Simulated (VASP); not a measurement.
What PBE and r²SCAN cost for Gd2Si3

The system is a crystal of composition Gd2Si3. A run at the r²SCAN level (5 atoms, 11×11×5 k mesh) finished in 97 min in VASP, with 1 MPI rank on an AMD EPYC (Zen 5).

Cell: 5 atoms, space group P-6m2, edges of 3.981, 3.981 and 8.000 Å, angles of 90°, 90° and 120°, 21.96 Å³ per atom. Single points with forces, stress and populations, run with VASP 6.6.1. Settings: spin-polarised. Hardware for each run: 1 MPI rank on an AMD EPYC (Zen 5).

Method  Basis                 k mesh   Gap (eV)  Pressure (GPa)  Largest force (eV/Å)  Net moment (μB)  Wall time
PBE     PAW (Gd, Si), 600 eV  8×8×4    none      1.3             0.134                 14.29            17 min
r²SCAN  PAW (Gd, Si), 800 eV  11×11×5  none      0.6             0.131                 14.90            97 min

No ratio is drawn from the two times, since the runs differ in settings. The time of r²SCAN includes a first step with PBE, which took 57 min.

Each step of the r²SCAN run was launched with:
    mpirun -np 1 vasp_std > vasp.out

Each time is the wall time of a single run on a host shared with other jobs, which makes it rough. Results belong to these settings; their convergence is not shown here.
